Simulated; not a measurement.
What PBE and CCSD(T) cost for CH5NOSi

CH5NOSi has 9 atoms, and is taken here with a charge of +1 and with spin multiplicity 2. A run at the CCSD(T)/def2-TZVPP level (205 basis functions) finished in 2.1 min, on 4 threads of an Arm Neoverse V2.

Neighbour distances include: Si–O 1.66 Å, Si–N 1.70 Å, C–O 1.41 Å, N–H 1.01 Å. Single points, computed with an electronic-structure code. Settings: unrestricted. Each one ran with 4 threads of an Arm Neoverse V2.

Method     Basis                       Energy (hartree)  Correlation energy (hartree)  Wall time  Notes
PBE-D4     def2-TZVPP (205 functions)  −460.04314        –                             3.6 s
r²SCAN-D4  def2-TZVPP (205 functions)  −460.26811        –                             4.7 s
B3LYP-D4   def2-TZVPP (205 functions)  −460.41622        –                             3.3 s
PBE0-D4    def2-TZVPP (205 functions)  −460.07062        –                             3.1 s
ωB97M-V    def2-TZVPP (205 functions)  −460.29595        –                             9.5 s
B2PLYP     def2-TZVPP (205 functions)  −460.13664        –                             8.0 s      8 frozen orbitals
MP2        def2-QZVPP (391 functions)  −459.62381        −0.75078                      27 s       8 frozen orbitals
CCSD(T)    def2-TZVPP (205 functions)  −459.61193        −0.75603                      2.1 min    8 frozen orbitals

No ratio to PBE-D4/def2-TZVPP is drawn for the higher levels, because of different settings or searches for a lower state.

The CCSD(T)/def2-TZVPP run was launched with:
    dft run in.yaml --threads 4 --pin off --events-out ev --progress --plain --max-ram 10444MiB

Times are wall-clock times, each measured once on a host shared with other jobs, which makes it rough. The program was a development build of December 2026, and later builds may differ in speed. Unless noted, its times include a search for a lower state from other starts. The results hold for the settings shown, and need not be converged.
